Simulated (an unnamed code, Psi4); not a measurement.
# The cost of calculations on AlH2OCl

AlH2OCl has 5 atoms, and is taken here with a charge of +1 and with spin multiplicity 2.

Neighbour distances: Al–Cl 2.10 Å, Al–O 1.68 Å, Al–H 1.56 Å, O–H 0.96 Å. Single points, computed with the unnamed code. Settings: STO-3G (25 functions); unrestricted. Each one ran with 1 thread of an AMD EPYC 9R45 (Zen 5).

| Method | Energy (hartree) | Correlation energy (hartree) | Wall time | Notes |
| --- | --- | --- | --- | --- |
| BLYP | −769.76924 | – | 2.3 s |  |
| PBE | −769.43699 | – | 2.1 s |  |
| r²SCAN | −769.80995 | – | 13 s |  |
| HF | −768.45923 | – | 0.22 s |  |
| B3LYP | −769.85950 | – | 1.9 s |  |
| HSE06 | −769.53067 | – | 2.2 s |  |
| PBE0 | −769.54594 | – | 1.6 s |  |
| B2PLYP | −769.47214 | – | 2.1 s | 11 frozen orbitals |
| MP2 | −768.50978 | −0.05055 | 0.28 s | 11 frozen orbitals |
| CCSD(T) | −768.53134 | −0.07211 | 0.36 s | 11 frozen orbitals |
| CCSDT | −768.53206 | −0.07283 | 1.0 s | 11 frozen orbitals |
| CCSDT(Q) | −768.53217 | −0.07293 | 1.3 s | 11 frozen orbitals |
| CCSDTQ | −768.53208 | −0.07285 | 56 s | 11 frozen orbitals |
| full CI | −768.53206 | – | 44 s | 11 frozen orbitals |

No ratio to PBE is drawn for the higher levels, because of different settings or searches for a lower state. CCSDTQ lies 0.74 millihartree below CCSD(T).

The geometry is the same as above. Single points, run with Psi4 1.11. Settings: aug-cc-pVDZ (95 functions); unrestricted. Each run used 1 thread of an Intel Xeon 6975P-C (Granite Rapids).

| Method | Energy (hartree) | Notes |
| --- | --- | --- |
| M06-L | −778.76393 | also forces |
| PBE0 | −778.42096 | also forces |
| B2PLYP | −778.44507 | 11 frozen orbitals; density fitting for correlation |

The B2PLYP/aug-cc-pVDZ run was launched with `python job.py`.

Times are wall-clock times, each measured once on a host shared with other jobs, which makes it rough. The times of the unnamed code are those of a development build of December 2026. Unless noted, its times include a search for a lower state from other starts. Results belong to these settings; their convergence is not shown here.
